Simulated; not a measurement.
# What PBE and CCSD(T) cost for Si3N2H10F

Si3N2H10F has 16 atoms, and is taken here as neutral and with spin multiplicity 2. A run at the CCSD(T)/def2-TZVPP level (359 basis functions) finished in 78 s, on one NVIDIA H100 GPU and 2 threads of an AMD EPYC 7R13 (Zen 3).

Neighbour distances: Si–N 1.71 to 1.77 Å, Si–H 1.48 to 1.50 Å, F–H 0.96 Å, N–H 1.01 to 1.02 Å. No bond of normal length joins Si3N2H9 and HF, which come within 1.70 Å. The geometry need not be a minimum. Single points, run with an electronic-structure code. Settings: unrestricted.

| Method | Basis | Energy (hartree) | Correlation energy (hartree) | Wall time | Hardware | Notes |
| --- | --- | --- | --- | --- | --- | --- |
| LDA | def2-TZVPP (359 functions) | −1078.93792 | – | 2.6 s | 1 × NVIDIA H100 + 2 threads, AMD EPYC 7R13 (Zen 3) |  |
| PBE-D4 | def2-TZVPP (359 functions) | −1083.33908 | – | 2.6 s | 1 × NVIDIA H100 + 2 threads, AMD EPYC 7R13 (Zen 3) |  |
| B97M-V | def2-TZVPP (359 functions) | −1083.73943 | – | 4.5 s | 1 × NVIDIA H100 + 2 threads, AMD EPYC 7R13 (Zen 3) |  |
| r²SCAN-D4 | def2-TZVPP (359 functions) | −1083.84329 | – | 3.4 s | 1 × NVIDIA H100 + 2 threads, AMD EPYC 7R13 (Zen 3) |  |
| HF | STO-3G (52 functions) | −1068.13529 | – | 0.80 s | 2 threads, AMD EPYC 7R13 (Zen 3) |  |
| B3LYP-D4 | def2-TZVPP (359 functions) | −1084.12046 | – | 2.9 s | 1 × NVIDIA H100 + 2 threads, AMD EPYC 7R13 (Zen 3) |  |
| PBE0-D4 | def2-TZVPP (359 functions) | −1083.43707 | – | 3.9 s | 1 × NVIDIA H100 + 2 threads, AMD EPYC 7R13 (Zen 3) |  |
| ωB97M-V | def2-TZVPP (359 functions) | −1083.87038 | – | 3.6 s | 1 × NVIDIA H100 + 2 threads, AMD EPYC 7R13 (Zen 3) |  |
| B2PLYP | def2-TZVPP (359 functions) | −1083.51565 | – | 3.8 s | 1 × NVIDIA H100 + 2 threads, AMD EPYC 7R13 (Zen 3) | 18 frozen orbitals |
| MP2 | def2-QZVPP (681 functions) | −1082.33641 | −1.14081 | 8.6 s | 1 × NVIDIA H100 + 2 threads, AMD EPYC 7R13 (Zen 3) | 18 frozen orbitals |
| RPA@PBE | def2-TZVPP (359 functions) | −1082.87115 | −1.80325 | 4.0 s | 1 × NVIDIA H100 + 2 threads, AMD EPYC 7R13 (Zen 3) | 18 frozen orbitals |
| CCSD(T) | def2-TZVPP (359 functions) | −1082.31941 | −1.16171 | 78 s | 1 × NVIDIA H100 + 2 threads, AMD EPYC 7R13 (Zen 3) | 18 frozen orbitals |

No ratio to PBE-D4/def2-TZVPP is drawn for the higher levels, because of different settings or searches for a lower state.

The CCSD(T)/def2-TZVPP run was launched with `dft run in.yaml --threads 2 --pin off --events-out ev --progress --plain --max-ram 20480MiB --backend cuda --devices 0, --max-vram 18GiB`.

Each time is the wall time of a single run on a shared host, where other jobs can slow it. Other jobs may have used the GPU too. The program was a development build of December 2026, and later builds may differ in speed. Unless noted, its times include a search for a lower state from other starts. Results belong to these settings; their convergence is not shown here.
